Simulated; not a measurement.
# C6H10F: results and run times by method

C6H10F (SMILES C[C+](C)C1(F)CC1) has 17 atoms, and is taken here with a charge of +1 and with spin multiplicity 1. A run at the r²SCAN-D4/def2-SVP level (148 basis functions) took 3.3 s, on 2 threads of an Intel Xeon at 2.7 GHz.

Neighbour distances: C–F 1.35 Å, C–C 1.41 to 1.55 Å, C–H 1.08 to 1.10 Å. Single points, run with an electronic-structure code. Each run used 2 threads of an Intel Xeon at 2.7 GHz.

| Method | Basis | Energy (hartree) | HOMO–LUMO gap (eV) | Wall time | Notes |
| --- | --- | --- | --- | --- | --- |
| r²SCAN-D4 | def2-SVP (148 functions) | −333.74932 | 3.85 | 3.3 s | no search from other starts |
| HF | STO-3G (45 functions) | −328.03723 | – | 0.71 s |  |

No cost ratio is given, since the runs differ in settings.

The r²SCAN-D4/def2-SVP run was launched with `dft run input.yaml --threads 2 --pin off --max-ram 5220MiB --events-out events.jsonl --progress --plain --runs-dir runs`.

Each time is the wall time of a single run on a shared host, where other jobs can slow it. The times of the program are those of a development build of December 2026. Unless noted, its times include a search for a lower state from other starts. The results hold for the settings shown, and need not be converged.
